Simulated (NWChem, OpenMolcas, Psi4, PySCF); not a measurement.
# CH7BSi2: results and run times by method

CH7BSi2 (SMILES CB1[SiH2][SiH2]1) has 11 atoms, and is taken here as neutral and with spin multiplicity 3, which need not be its ground state. A run at the CCSD(T)/6-31G* level (78 basis functions) took 37 s in Psi4, on 1 thread of an Intel Xeon 6975P-C (Granite Rapids).

Neighbour distances include: Si–Si 2.53 Å, B–Si 1.91 Å, B–C 1.57 Å, Si–H 1.48 to 1.49 Å. Single points, run with Psi4 1.11. Settings: 6-31G* (78 functions); unrestricted. Each run used 1 thread of an Intel Xeon 6975P-C (Granite Rapids).

| Method | Energy (hartree) | Correlation energy (hartree) | Dipole (D) | Wall time | Notes |
| --- | --- | --- | --- | --- | --- |
| PBE | −645.52718 | – | 0.65 | 30 s |  |
| SVWN5 | −642.91192 | – | 0.60 | 21 s | also forces |
| r²SCAN | −645.83749 | – | 0.78 | 68 s | also forces |
| HF | −644.26947 | – | 1.12 | 5.1 s | also forces |
| B3LYP | −645.97544 | – | 0.77 | 31 s | also forces |
| CAM-B3LYP | −645.88151 | – | 0.90 | 41 s | also forces |
| PBE0 | −645.60364 | – | 0.82 | 31 s | also forces |
| DSD-PBEP86 | −645.14009 | – | – | 22 s | 12 frozen orbitals; density fitting for correlation |
| MP2 | −644.62469 | −0.35521 | – | 4.8 s | 12 frozen orbitals |
| MP3 | −644.67153 | −0.40206 | – | 6.6 s | 12 frozen orbitals |
| CCSD(T) | −644.69857 | −0.42910 | – | 37 s | 12 frozen orbitals |

At the same numerical settings on the same kind of machine, r²SCAN took about 3.2 times as long as SVWN5, and PBE0 about 1.5 times. No ratio to SVWN5 is drawn for some of the others, since the runs differ in settings. MP2 gives 83 % of the correlation energy of CCSD(T).

The geometry is the same as above. Single points, run with OpenMolcas 26.06. Settings: 6-31G* (78 functions). Each one ran with 1 thread of an AMD EPYC 7R43 (Zen 3).

| Method | Energy (hartree) | Dipole (D) | Notes |
| --- | --- | --- | --- |
| PBE | −645.52718 | 0.65 | unrestricted |
| r²SCAN | −645.83752 | 0.78 | unrestricted |
| HF | −644.26947 | 1.12 | unrestricted |
| B3LYP | −645.97544 | 0.77 | unrestricted |
| CCSD(T) | −644.69854 | – | 12 frozen orbitals; restricted open-shell |

The geometry is the same as above. Single points, run with PySCF 2.14.0. Settings: 6-31G* (78 functions); unrestricted. Hardware for each run: 1 thread of an Arm Neoverse V1.

| Method | Energy (hartree) | Dipole (D) |
| --- | --- | --- |
| revPBE | −645.79841 | 0.66 |
| r²SCAN | −645.83749 | 0.78 |
| B3LYP | −645.97544 | 0.77 |

The geometry is the same as above. Single points, computed with NWChem 7.3.0. Settings: unrestricted.

| Method | Basis | Energy (hartree) | Correlation energy (hartree) | Dipole (D) | Hardware | Notes |
| --- | --- | --- | --- | --- | --- | --- |
| PBE | 6-31G* (78 functions) | −645.52718 | – | 0.65 | 1 thread, Intel Xeon Platinum 8259CL (Cascade Lake) |  |
| HF | 6-31G* (78 functions) | −644.26947 | – | 1.12 | 1 thread, Intel Xeon Platinum 8259CL (Cascade Lake) |  |
| B3LYP | 6-31G* (82 functions) | −645.98012 | – | 0.77 | 1 thread, AMD EPYC 9R45 (Zen 5) | Cartesian functions |
| MP2 | 6-31G* (78 functions) | −644.62469 | −0.35521 | – | 1 thread, Intel Xeon Platinum 8259CL (Cascade Lake) | 12 frozen orbitals |

No ratio to PBE is drawn for B3LYP or MP2, since the runs differ in hardware or settings.

The CCSD(T) (Psi4) run was launched with `python job.py`.

Each time is the wall time of a single run on a shared host, where other jobs can slow it. The results hold for the settings shown, and need not be converged.
